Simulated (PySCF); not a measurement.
The cost of calculations on C8H15PS

C8H15PS (SMILES CCC1=C(C)CCP1(C)=S) has 25 atoms, and is taken here as neutral and with spin multiplicity 1. An NMR calculation at the PBE0/pcSseg-1 level (259 basis functions) took 2.3 min in PySCF, on 1 thread of an Arm Neoverse N1. Every run below took under five minutes.

Neighbour distances: P–S 1.95 Å, C–P 1.82 to 1.84 Å, C–C 1.35 to 1.53 Å, C–H 1.10 to 1.11 Å. NMR calculations, computed with PySCF 2.14.0 (with in-house routines). Settings: pcSseg-1 (259 functions); density fitting. Hardware for each run: 1 thread of an Arm Neoverse N1.

Method  Mean C shielding (ppm)  Mean H shielding (ppm)  HOMO–LUMO gap (eV)  Wall time  Notes
PBE0    128.0                   29.43                   6.34                2.3 min    continuum solvent, dichloromethane
WP04    114.9                   29.89                   4.70                2.2 min

No cost ratio is given, since the runs differ in settings.

Times are wall-clock times, each measured once on a host shared with other jobs, which makes it rough. The results hold for the settings shown, and need not be converged.
